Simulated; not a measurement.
C2HK2O: results and run times by method

C2HK2O has 6 atoms, and is taken here as neutral and with spin multiplicity 2. A run at the CCSD(T)/def2-SVP level (95 basis functions) finished in 33 s, on 2 threads of an Arm Neoverse V1. Every run below took under a minute.

Neighbour distances include: K–K 4.08 Å, K–O 2.47 to 2.83 Å, K–C 2.74 to 2.91 Å, C–O 1.24 Å. Single points, computed with an electronic-structure code. Settings: unrestricted. Each one ran with 2 threads of an Arm Neoverse V1.

Method   Basis                       Energy (hartree)  Correlation energy (hartree)  Dipole (D)  Wall time  Notes
PBE0     def2-TZVPD (195 functions)  −1351.42400       –                             2.09        16 s       also forces
MP2      def2-TZVPP (173 functions)  −1350.41757       −0.87367                      –           15 s       13 frozen orbitals
CCSD(T)  def2-SVP (95 functions)     −1349.79232       −0.57853                      –           33 s       13 frozen orbitals

No ratio to PBE0/def2-TZVPD is drawn for MP2/def2-TZVPP or CCSD(T)/def2-SVP, since the runs differ in settings.

The CCSD(T)/def2-SVP run was launched with:
    dft run input.yaml --threads 2 --pin off --max-ram 4350MiB --events-out events.jsonl --progress --plain --runs-dir runs

Times are wall-clock times, each measured once on a shared host, where other jobs can slow it. The times of the program are those of a development build of December 2026. Unless noted, its times include a search for a lower state from other starts. The results hold for the settings shown, and need not be converged.
